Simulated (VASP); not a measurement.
# How long does r²SCAN take for Pb3GeSe4?

The system is a crystal of composition Pb3GeSe4. A run at the r²SCAN level (8 atoms, 4×4×4 k mesh) needed 5.2 min in VASP, with 1 MPI rank on an Intel Xeon. Every run below took under ten minutes.

Cell: 8 atoms, space group Pm-3m, edges of 6.070 Å, angles of 90°, 27.95 Å³ per atom. Single points, run with VASP 6.6.1. Settings: a 4×4×4 k mesh; no spin polarisation. Hardware for each run: 1 MPI rank on an Intel Xeon.

| Method | Basis | Gap (eV) | Pressure (GPa) | Wall time | Notes |
| --- | --- | --- | --- | --- | --- |
| PBE | PAW (Ge_d, Pb_d, Se), 500 eV | 0.02 | 0.9 | 99 s |  |
| r²SCAN | PAW (Ge_d, Pb_d, Se), 550 eV | 0.18 | 0.0 | 5.2 min | also fields on a grid |

No cost ratio is given, since the runs differ in settings. The time of r²SCAN includes a first step with PBE, which took 92 s.

Each step of the r²SCAN run was launched with `mpirun -np 1 vasp_std > vasp.out`.

Times are wall-clock times, each measured once on a host shared with other jobs, which makes it rough. Gaps are read on the k mesh, which can miss the band edges. Results belong to these settings; their convergence is not shown here.
